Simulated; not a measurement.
# Timings for Cs2Cl2: PBE, PBE0 and more

Cs2Cl2 has 4 atoms, and is taken here as neutral and with spin multiplicity 3, which need not be its ground state. A run at the PBE0-D4/def2-TZVPD level (156 basis functions) took 14 s, on 4 threads of an Arm Neoverse V2.

Neighbour distances: Cs–Cs 4.60 Å, Cs–Cl 3.23 Å. Single points, computed with an electronic-structure code. Settings: def2-TZVPD (156 functions); unrestricted; no search from other starts; core potential. Each one ran with 4 threads of an Arm Neoverse V2.
- PBE-D4 (started from an earlier run): 11 s; energy −960.42526 hartree
- r²SCAN-D4 (started from an earlier run): 27 s; energy −960.73852 hartree
- PBE0-D4: 14 s; energy −960.46703 hartree

No ratio to PBE-D4 is drawn for r²SCAN-D4 or PBE0-D4, because of different settings or a start from an earlier run.

The PBE0-D4 run was launched with `dft run in.yaml --threads 4 --pin off --events-out ev --progress --plain --max-ram 3916MiB`.

Times are wall-clock times, each measured once on a host shared with other jobs, which makes it rough. The program was a development build of December 2026, and later builds may differ in speed. Results belong to these settings; their convergence is not shown here.
